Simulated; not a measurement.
# The cost of calculations on Ni5Al

The system is a crystal of composition Ni5Al. A run at the r²SCAN level (6 atoms, 12×12×10 k mesh) finished in 4.9 min, on 4 threads of an Intel Xeon at 2.7 GHz. Every run below took under ten minutes.

Cell: 6 atoms, space group Cmmm, edges of 5.598, 5.598 and 3.537 Å, angles of 90°, 90° and 142.8°, 11.17 Å³ per atom. Single points with forces, stress, bands on a path, DOS, Bader charges and populations, run with an electronic-structure code. Settings: a 12×12×10 k mesh; spin-polarised. Each one ran with 4 threads of an Intel Xeon at 2.7 GHz.

| Method | Basis | Gap (eV) | Pressure (GPa) | Largest force (eV/Å) | Net moment (μB) | Wall time | Notes |
| --- | --- | --- | --- | --- | --- | --- | --- |
| PBE | PAW, 420 eV | none | 0.0 | 0.001 | 1.40 | 1.7 min | started from an earlier run |
| PBEsol | PAW, 420 eV | none | −8.3 | 0.092 | 1.33 | 2.3 min | also fields on a grid |
| r²SCAN | PAW, 500 eV | none | −6.2 | 0.025 | 2.29 | 4.9 min | also fields on a grid |

No ratio to PBE is drawn for r²SCAN, since the runs differ in settings.

The r²SCAN run was launched with `dft run input.yaml --threads 4 --pin off --max-ram 8192MiB --backend cpu --events-out ev --progress --plain --runs-dir out`.

Each time is the wall time of a single run on a host shared with other jobs, which makes it rough. The program was a development build of December 2026, and later builds may differ in speed. With spin, its times can include a search for a lower state. Some runs may not have reached the lowest state. Results belong to these settings; their convergence is not shown here.
